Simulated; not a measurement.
# Timings for C2H2ClFNa: r²SCAN, MP2 and more

C2H2ClFNa has 7 atoms, and is taken here as neutral and with spin multiplicity 2. A run at the MP2/def2-TZVPP level (195 basis functions) took 12 s, on 1 thread of an Arm Neoverse V2.

Neighbour distances include: Na–Cl 2.46 Å, Na–F 2.23 Å, Na–C 2.80 to 2.91 Å, C–F 1.41 Å. Single points, run with an electronic-structure code. Settings: unrestricted. Hardware for each run: 1 thread of an Arm Neoverse V2.

| Method | Basis | Energy (hartree) | Correlation energy (hartree) | Dipole (D) | Wall time | Notes |
| --- | --- | --- | --- | --- | --- | --- |
| PBE0 | def2-TZVPD (213 functions) | −799.36008 | – | 5.96 | 27 s | also forces |
| MP2 | def2-TZVPP (195 functions) | −798.65350 | −0.89865 | – | 12 s | 9 frozen orbitals |
| CCSD(T) | def2-SVP (85 functions) | −797.94715 | −0.61849 | – | 43 s | 9 frozen orbitals |

No ratio to PBE0/def2-TZVPD is drawn for MP2/def2-TZVPP or CCSD(T)/def2-SVP, since the runs differ in settings. ⟨S²⟩ of the unrestricted determinant reaches 0.94, against 0.75 for a pure spin state.

Another geometry was used too. Neighbour distances include: Na–Cl 2.33 Å, Na–F 2.18 Å, Na–C 2.45 to 2.65 Å, C–F 1.37 Å. Single point, computed with an electronic-structure code. Settings: def2-SVP (85 functions); unrestricted; no search from other starts. r²SCAN-D4 took 12 s on 1 thread of an Arm Neoverse V2. Result: energy −799.21979 hartree.

The MP2/def2-TZVPP run was launched with `dft run input.yaml --threads 1 --pin off --max-ram 2610MiB --events-out events.jsonl --progress --plain --runs-dir runs`.

Times are wall-clock times, each measured once on a host shared with other jobs, which makes it rough. The program was a development build of December 2026, and later builds may differ in speed. Unless noted, its times include a search for a lower state from other starts. Results belong to these settings; their convergence is not shown here.
